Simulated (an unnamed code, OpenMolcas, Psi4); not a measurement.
CH3AlO at 11 levels of theory: results, times and hardware

CH3AlO has 6 atoms, and is taken here with a charge of +1 and with spin multiplicity 2. A run at the CCSD(T)/aug-cc-pVDZ level (100 basis functions) took 2.0 min in Psi4, on 1 thread of an Intel Xeon Platinum 8375C (Ice Lake).

Neighbour distances: Al–O 1.60 Å, Al–C 1.93 Å, C–H 1.09 Å. Single points, computed with Psi4 1.11. Settings: aug-cc-pVDZ (100 functions); unrestricted.

Method      Energy (hartree)  Correlation energy (hartree)  Wall time  Hardware                                               Notes
PBE         −356.94020        –                             38 s       1 thread, Intel Xeon Platinum 8488C (Sapphire Rapids)
r²SCAN      −357.12913        –                             77 s       1 thread, Intel Xeon 6975P-C (Granite Rapids)          also forces
HF          −356.07374        –                             18 s       1 thread, Intel Xeon Platinum 8375C (Ice Lake)         also forces
B3LYP       −357.24095        –                             30 s       1 thread, Intel Xeon 6975P-C (Granite Rapids)          also forces
PBE0        −356.97480        –                             28 s       1 thread, Intel Xeon 6975P-C (Granite Rapids)          also forces
ωB97M-V     −357.12622        –                             3.6 min    1 thread, Intel Xeon Platinum 8375C (Ice Lake)
DSD-PBEP86  −356.69131        –                             27 s       1 thread, Intel Xeon 6975P-C (Granite Rapids)          7 frozen orbitals; density fitting for correlation
MP2         −356.41867        −0.34492                      14 s       1 thread, Intel Xeon Platinum 8375C (Ice Lake)         7 frozen orbitals
MP3         −356.44569        −0.37194                      19 s       1 thread, Intel Xeon 6975P-C (Granite Rapids)          7 frozen orbitals
CCSD(T)     −356.46493        −0.39119                      2.0 min    1 thread, Intel Xeon Platinum 8375C (Ice Lake)         7 frozen orbitals

On like hardware and at like settings, CCSD(T) took about 8.6 times as long as MP2. No ratio to MP2 is drawn for MP3, since the runs differ in hardware. MP2 gives 88 % of the correlation energy of CCSD(T).

The geometry is the same as above. Single points, computed with the unnamed code. Settings: aug-cc-pVDZ (100 functions); unrestricted.

Method   Energy (hartree)  Correlation energy (hartree)  Notes
PBE      −356.94020        –
HF       −356.11506        –
B3LYP    −357.24095        –
MP2      −356.45491        −0.33985                      7 frozen orbitals
RPA@PBE  −356.67649        −0.58807                      7 frozen orbitals
CCSD(T)  −356.49859        −0.38354                      7 frozen orbitals

No ratio to PBE is drawn for the higher levels, because of different hardware or settings or searches for a lower state. MP2 gives 89 % of the correlation energy of CCSD(T).

The geometry is the same as above. Single points, run with OpenMolcas 26.06. Settings: aug-cc-pVDZ (100 functions); unrestricted. Each one ran with 1 thread of an AMD EPYC 9R45 (Zen 5).

Method  Energy (hartree)
PBE     −356.94020
r²SCAN  −357.12914
HF      −356.11506
PBE0    −356.97480

The CCSD(T) (Psi4) run was launched with:
    python ch3alo.py

Each time is the wall time of a single run on a shared host, where other jobs can slow it. Results belong to these settings; their convergence is not shown here.
